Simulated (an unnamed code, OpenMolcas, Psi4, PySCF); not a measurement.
# Timings for AgBr: PBE, CCSD(T) and more

AgBr has 2 atoms, and is taken here with a charge of +1 and with spin multiplicity 2. A run at the CCSD(T)/def2-TZVPPD level (113 basis functions) finished in the unnamed code, on 1 thread of an Arm Neoverse V1.

Neighbour distances: Ag–Br 2.41 Å. Single points, computed with Psi4 1.11. Settings: def2-TZVPPD (113 functions); unrestricted; core potential.

| Method | Energy (hartree) | Correlation energy (hartree) | Wall time | Hardware | Notes |
| --- | --- | --- | --- | --- | --- |
| PBE | −2720.45838 | – | 44 s | 1 thread, Intel Xeon Platinum 8259CL (Cascade Lake) | also forces |
| revPBE | −2720.67458 | – | 19 s | 1 thread, Intel Xeon Platinum 8259CL (Cascade Lake) |  |
| r²SCAN | −2720.86571 | – | 36 s | 1 thread, Intel Xeon Platinum 8259CL (Cascade Lake) |  |
| HF | −2718.25912 | – | 15 s | 1 thread, Intel Xeon 6975P-C (Granite Rapids) | also forces |
| B3LYP | −2720.91395 | – | 32 s | 1 thread, AMD EPYC 7R13 (Zen 3) | also forces |
| HSE06 | −2720.51178 | – | 35 s | 1 thread, Intel Xeon Platinum 8259CL (Cascade Lake) |  |
| PBE0 | −2720.53291 | – | 23 s | 1 thread, Intel Xeon Platinum 8259CL (Cascade Lake) |  |
| B2PLYP | −2720.34194 | – | 17 s | 1 thread, AMD EPYC 7R13 (Zen 3) | 9 frozen orbitals; density fitting for correlation |
| MP2 | −2719.14453 | −0.88541 | 10 s | 1 thread, Intel Xeon 6975P-C (Granite Rapids) | 9 frozen orbitals |
| MP3 | −2719.11689 | −0.85777 | 26 s | 1 thread, Intel Xeon 6975P-C (Granite Rapids) | 9 frozen orbitals |

On like hardware and at like settings, PBE0 took about 1.2 times as long as revPBE. No ratio to revPBE is drawn for the other higher levels, since the runs differ in hardware or settings.

The geometry is the same as above. Single points, computed with the unnamed code. Settings: def2-TZVPPD (113 functions); unrestricted; core potential. Each run used 1 thread of an Arm Neoverse V1.

| Method | Energy (hartree) | Correlation energy (hartree) | Notes |
| --- | --- | --- | --- |
| PBE | −2720.45838 | – |  |
| r²SCAN | −2720.86571 | – |  |
| HF | −2718.28574 | – |  |
| B3LYP | −2720.91395 | – |  |
| MP2 | −2719.17381 | −0.88807 | 9 frozen orbitals |
| CCSD(T) | −2719.17910 | −0.89336 | 9 frozen orbitals |

No ratio to PBE is drawn for the higher levels, because of different settings or searches for a lower state. MP2 gives 99 % of the correlation energy of CCSD(T).

The geometry is the same as above. Single points, run with PySCF 2.14.0. Settings: def2-TZVPPD (113 functions); unrestricted; core potential. Each run used 1 thread of an Arm Neoverse V2.

| Method | Energy (hartree) | Notes |
| --- | --- | --- |
| PBE | −2720.45838 |  |
| r²SCAN | −2720.86571 |  |
| B3LYP | −2720.91396 |  |
| B2PLYP | −2720.36798 | 9 frozen orbitals |

The geometry is the same as above. Single points, computed with OpenMolcas 26.06. Settings: def2-TZVPPD (113 functions); unrestricted; core potential. Hardware for each run: 1 thread of an Arm Neoverse V2.

| Method | Energy (hartree) |
| --- | --- |
| PBE | −2720.45838 |
| r²SCAN | −2720.86589 |
| HF | −2718.28574 |
| PBE0 | −2720.53291 |

The CCSD(T) run was launched with `dft run run.yaml --threads 1 --pin off --max-ram 3480MiB --events-out events.jsonl --progress --plain --runs-dir runs`.

Each time is the wall time of a single run on a host shared with other jobs, which makes it rough. The unnamed code was a development build of December 2026. Results belong to these settings; their convergence is not shown here.
